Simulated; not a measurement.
# The cost of calculations on EuZn3

The system is a crystal of composition EuZn3. A run at the HSE06 level (4 atoms, 6×6×6 k mesh) finished in 3.6 min, on 2 threads of an Arm Neoverse V2, building on an earlier run. Every run below took under five minutes.

Cell: 4 atoms, space group Pm-3m, edges of 4.473 Å, angles of 90°, 22.38 Å³ per atom. Single points with forces, stress and populations, run with an electronic-structure code. Settings: plane waves to 420 eV with PAW; spin-polarised. Each run used 2 threads of an Arm Neoverse V2.

| Method | k mesh | Gap (eV) | Pressure (GPa) | Net moment (μB) | Wall time | Notes |
| --- | --- | --- | --- | --- | --- | --- |
| PBE+U | 4×4×4 | none | −0.1 | 7.37 | 20 s | U = 6 eV on Eu |
| HSE06 | 6×6×6 | none | 0.6 | 7.56 | 3.6 min | started from an earlier run; also fields on a grid |

No cost ratio is given, since the runs differ in settings.

The HSE06 run was launched with `dft run input.yaml --threads 2 --pin off --max-ram 2662MiB --backend cpu --events-out ev --progress --plain --runs-dir out`.

Times are wall-clock times, each measured once on a shared host, where other jobs can slow it. The program was a development build of December 2026, and later builds may differ in speed. With spin, its times can include a search for a lower state. The results hold for the settings shown, and need not be converged.
